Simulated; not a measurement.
# Timings for C4H5BFN: r²SCAN, CCSD(T) and more

C4H5BFN (SMILES NC1=CC=CB1F) has 12 atoms, and is taken here as neutral and with spin multiplicity 1. A run at the CCSD(T)/def2-SVP level (123 basis functions) took 11 s, on 2 threads of an Intel Xeon 6975P-C (Granite Rapids).

Neighbour distances include: B–F 1.33 Å, C–N 1.35 Å, C–C 1.37 to 1.48 Å, B–C 1.53 to 1.63 Å. Single points, computed with an electronic-structure code. Hardware for each run: 2 threads of an Intel Xeon 6975P-C (Granite Rapids).
- MP2 (def2-TZVPP, 287 functions; 7 frozen orbitals): 7.8 s; energy −334.27768 hartree, correlation energy −1.16943 hartree
- CCSD(T) (def2-SVP, 123 functions; 7 frozen orbitals): 11 s; energy −333.74367 hartree, correlation energy −1.01929 hartree

No cost ratio is given, since the runs differ in settings.

Another geometry was used too. Neighbour distances include: B–F 1.32 Å, C–N 1.36 Å, C–C 1.35 to 1.46 Å, B–C 1.54 to 1.62 Å. Single point, run with an electronic-structure code. Settings: def2-SVP (123 functions); no search from other starts. r²SCAN-D4 took 1.1 s on 2 threads of an Intel Xeon 6975P-C (Granite Rapids). Result: energy −334.46788 hartree, HOMO–LUMO gap 1.61 eV.

The CCSD(T)/def2-SVP run was launched with `dft run input.yaml --threads 2 --pin off --max-ram 5220MiB --events-out events.jsonl --progress --plain --runs-dir runs`.

Each time is the wall time of a single run on a host shared with other jobs, which makes it rough. The times of the program are those of a development build of December 2026. Unless noted, its times include a search for a lower state from other starts. The results hold for the settings shown, and need not be converged.
